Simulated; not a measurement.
# The cost of calculations on Si3NH8Br

Si3NH8Br (SMILES N[Si]([SiH3])([SiH3])Br) has 13 atoms, and is taken here as neutral and with spin multiplicity 1. A run at the CCSD(T)/def2-SVP level (140 basis functions) finished in 66 s, on 2 threads of an Intel Xeon at 2.5 GHz (Skylake/Cascade Lake).

Neighbour distances include: Si–Br 2.29 Å, Si–Si 2.34 Å, Si–N 1.73 Å, Si–H 1.49 to 1.50 Å. Single points, run with an electronic-structure code. Each run used 2 threads of an Intel Xeon at 2.5 GHz (Skylake/Cascade Lake).
- MP2 (def2-TZVPP, 317 functions; 25 frozen orbitals): 44 s; energy −3499.32250 hartree, correlation energy −0.86541 hartree
- CCSD(T) (def2-SVP, 140 functions; 25 frozen orbitals): 66 s; energy −3498.54949 hartree, correlation energy −0.78841 hartree

No cost ratio is given, since the runs differ in settings.

Another geometry was used too. Neighbour distances include: Si–Br 2.28 Å, Si–Si 2.33 to 2.34 Å, Si–N 1.73 Å, Si–H 1.46 to 1.47 Å. Single point, run with an electronic-structure code. Settings: def2-SVP (140 functions); no search from other starts. r²SCAN-D4 took 10 s on 2 threads of an Intel Xeon at 2.5 GHz (Skylake/Cascade Lake). Result: energy −3501.51012 hartree, HOMO–LUMO gap 4.58 eV.

The CCSD(T)/def2-SVP run was launched with `dft run input.yaml --threads 2 --pin off --max-ram 5220MiB --events-out events.jsonl --progress --plain --runs-dir runs`.

Each time is the wall time of a single run on a shared host, where other jobs can slow it. The times of the program are those of a development build of December 2026. Unless noted, its times include a search for a lower state from other starts. The results hold for the settings shown, and need not be converged.
